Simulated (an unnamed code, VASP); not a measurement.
# How long does r²SCAN take for CsW2Mn2?

The system is a crystal of composition CsW2Mn2. A run at the r²SCAN level (5 atoms, 9×9×5 k mesh) took 33 min in VASP, with 1 MPI rank on an Intel Xeon (Emerald Rapids).

Cell: 5 atoms, space group I4/mmm, edges of 4.009, 4.009 and 7.509 Å, angles of 74.5°, 74.5° and 90°, 22.35 Å³ per atom. Single point with forces, stress and fields on a grid, run with VASP 6.6.1. Settings: plane waves to 550 eV with PAW (Cs_sv, Mn_pv, W_sv); a 9×9×5 k mesh; no spin polarisation; symmetry off. r²SCAN took 33 min with 1 MPI rank on an Intel Xeon (Emerald Rapids). Result: no gap, pressure 1.6 GPa, largest force 1.268 eV/Å.

The forces show that the atoms are well away from equilibrium. The time of r²SCAN includes a first step with PBE, which took 9.0 min.

The cell is the same as above. Single point with forces, stress, bands on a path, DOS, Bader charges, populations and fields on a grid, computed with the unnamed code. Settings: plane waves to 420 eV with fully relativistic PAW; a 5×5×5 k mesh; noncollinear spin; started from an earlier run; PBE+SOC. Result: no gap, pressure 3.6 GPa, largest force 1.697 eV/Å.

The forces show that the atoms are well away from equilibrium.

Each step of the r²SCAN run was launched with `mpirun -np 1 vasp_std > vasp.out`.

Each time is the wall time of a single run on a shared host, where other jobs can slow it. Some runs may not have reached the lowest state. The results hold for the settings shown, and need not be converged.
